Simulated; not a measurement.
# Timings for C2H5BrSeSi: r²SCAN, CCSD(T) and more

C2H5BrSeSi (SMILES C=C(Br)[Se][SiH3]) has 10 atoms, and is taken here as neutral and with spin multiplicity 1. A run at the CCSD(T)/def2-SVP level (135 basis functions) took 25 s, on 4 threads of an Arm Neoverse V1. Every run below took under a minute.

Neighbour distances include: Si–Se 2.32 Å, C–Br 1.92 Å, C–Se 1.93 Å, C–C 1.34 Å. Single points, run with an electronic-structure code. Hardware for each run: 4 threads of an Arm Neoverse V1.

| Method | Basis | Energy (hartree) | Correlation energy (hartree) | Wall time | Notes |
| --- | --- | --- | --- | --- | --- |
| MP2 | def2-TZVPP (270 functions) | −5340.86250 | −1.00065 | 8.7 s | 25 frozen orbitals |
| CCSD(T) | def2-SVP (135 functions) | −5339.95856 | −0.90189 | 25 s | 25 frozen orbitals |

No ratio is drawn from the two times, since the runs differ in settings.

Another geometry was used too. Neighbour distances include: Si–Se 2.30 Å, C–Br 1.91 Å, C–Se 1.91 Å, C–C 1.32 Å. Single point, run with an electronic-structure code. Settings: def2-SVP (135 functions); no search from other starts. r²SCAN-D4 took 2.2 s on 4 threads of an Arm Neoverse V1. Result: energy −5343.56371 hartree.

The CCSD(T)/def2-SVP run was launched with `dft run input.yaml --threads 4 --pin off --max-ram 7830MiB --events-out events.jsonl --progress --plain --runs-dir runs`.

Each time is the wall time of a single run on a shared host, where other jobs can slow it. The times of the program are those of a development build of December 2026. Unless noted, its times include a search for a lower state from other starts. The results hold for the settings shown, and need not be converged.
